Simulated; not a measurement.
# ZrO2: results and run times by method

The system is a crystal of composition ZrO2. A relaxation of cell and atoms at the r²SCAN level (12 atoms, 4×4×4 k mesh) took 19 s, on 8 threads of an Intel Xeon Platinum 8488C (Sapphire Rapids). Every run below took under a minute.

Starting cell: 12 atoms, space group Pbcm, edges of 5.283, 5.075 and 5.101 Å, angles of 90°, 11.40 Å³ per atom. Relaxations of cell and atoms, computed with an electronic-structure code. Settings: a 4×4×4 k mesh; no spin polarisation.

| Method | Basis | Relaxed volume (Å³/atom) | Gap (eV) | Wall time | Hardware |
| --- | --- | --- | --- | --- | --- |
| PBE | PAW (an earlier set), 420 eV | 11.40 | 3.80 | 6.7 s | 8 threads, Intel Xeon 6975P-C (Granite Rapids) |
| PBEsol | PAW (an earlier set), 420 eV | 10.94 | 3.91 | 7.6 s | 8 threads, Intel Xeon 6975P-C (Granite Rapids) |
| r²SCAN | PAW (an earlier set), 500 eV | 11.12 | 4.51 | 19 s | 8 threads, Intel Xeon Platinum 8488C (Sapphire Rapids) |

No ratio to PBE is drawn for r²SCAN, since the runs differ in hardware and settings.

The r²SCAN run was launched with `dft run input.yaml --threads 8 --pin off --max-ram 22528MiB --backend cpu --events-out ev --progress --plain --runs-dir out`.

Times are wall-clock times, each measured once on a host shared with other jobs, which makes it rough. The times of the program are those of a development build of December 2026. Gaps are read on the k mesh, which can miss the band edges. Results belong to these settings; their convergence is not shown here.
